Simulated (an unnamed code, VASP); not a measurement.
The cost of calculations on NaGaI4

The system is a crystal of composition NaGaI4. A relaxation of cell and atoms at the r²SCAN+rVV10 level (6 atoms, 4×4×6 k mesh) needed 1.9 h in VASP, with 1 MPI rank on an AMD EPYC (Zen 5).

Starting cell: 6 atoms, space group Cmmm, edges of 7.091, 7.091 and 4.276 Å, angles of 90°, 90° and 93.6°, 35.77 Å³ per atom. Relaxation of cell and atoms, run with VASP 6.6.1. Settings: plane waves to 550 eV with PAW (Ga_d, I, Na_pv); a 4×4×6 k mesh; no spin polarisation. r²SCAN+rVV10 took 1.9 h with 1 MPI rank on an AMD EPYC (Zen 5). Result: relaxed volume 35.66 Å³/atom, gap 0.27 eV.

The time of r²SCAN+rVV10 includes a first relaxation with PBE, which took 21 min.

Starting cell: 6 atoms, space group Cmmm, edges of 7.118, 7.118 and 4.769 Å, angles of 90°, 90° and 91.4°, 40.26 Å³ per atom. Relaxation of cell and atoms, run with the unnamed code. Settings: plane waves to 420 eV with PAW; a 4×4×4 k mesh; no spin polarisation; PBEsol. Result: relaxed volume 35.77 Å³/atom, gap 0.06 eV.

Each step of the r²SCAN+rVV10 run was launched with:
    mpirun -np 1 vasp_std > vasp.out

Each time is the wall time of a single run on a host shared with other jobs, which makes it rough. Gaps are read on the k mesh, which can miss the band edges. Results belong to these settings; their convergence is not shown here.
